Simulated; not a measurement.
# Timings for Cs2YInCl6: PBE and r²SCAN

The system is a crystal of composition Cs2YInCl6. A relaxation of cell and atoms at the r²SCAN level (10 atoms, 4×4×4 k mesh) needed 4.0 min, on 1 thread of an Arm Neoverse N1. Every run below took under five minutes.

Starting cell: 10 atoms, space group Fm-3m, edges of 8.093 Å, angles of 60°, 37.48 Å³ per atom. Relaxations of cell and atoms, run with an electronic-structure code. Settings: a 4×4×4 k mesh; no spin polarisation.
- PBE (plane waves to 420 eV with PAW): 27 s on 2 threads of an Arm Neoverse V1; relaxed volume 37.45 Å³/atom, gap 3.45 eV
- r²SCAN (plane waves to 500 eV with PAW): 4.0 min on 1 thread of an Arm Neoverse N1; relaxed volume 36.14 Å³/atom, gap 3.57 eV

No ratio is drawn from the two times, since the runs differ in hardware and settings.

The r²SCAN run was launched with `dft run input.yaml --threads 1 --pin off --max-ram 2560MiB --backend cpu --events-out ev --progress --plain --runs-dir out`.

Times are wall-clock times, each measured once on a host shared with other jobs, which makes it rough. The times of the program are those of a development build of December 2026. Gaps are read on the k mesh, which can miss the band edges. Results belong to these settings; their convergence is not shown here.
